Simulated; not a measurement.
# Be3N2: results and run times by method

The system is a periodic cell of composition Be3N2. A relaxation of cell and atoms at the r²SCAN level (40 atoms, 4×4×4 k mesh) needed 3.8 min, on 1 thread of an Arm Neoverse V2. Every run below took under five minutes.

Starting cell: 40 atoms, space group Ia-3, edges of 7.039 Å, angles of 109.5°, 6.71 Å³ per atom. Relaxations of cell and atoms, run with an electronic-structure code. Settings: a 4×4×4 k mesh; no spin polarisation.

| Method | Basis | Relaxed volume (Å³/atom) | Gap (eV) | Wall time | Hardware |
| --- | --- | --- | --- | --- | --- |
| PBE-D3(BJ) | PAW, 420 eV | 6.56 | 3.36 | 37 s | 1 thread, AMD EPYC 9R45 (Zen 5) |
| r²SCAN | PAW, 500 eV | 6.68 | 3.99 | 3.8 min | 1 thread, Arm Neoverse V2 |

No cost ratio is given, since the runs differ in hardware and settings.

The r²SCAN run was launched with `dft run input.yaml --threads 1 --pin off --max-ram 3072MiB --backend cpu --events-out ev --progress --plain --runs-dir out`.

Each time is the wall time of a single run on a shared host, where other jobs can slow it. The times of the program are those of a development build of December 2026. Gaps are read on the k mesh, which can miss the band edges. Results belong to these settings; their convergence is not shown here.
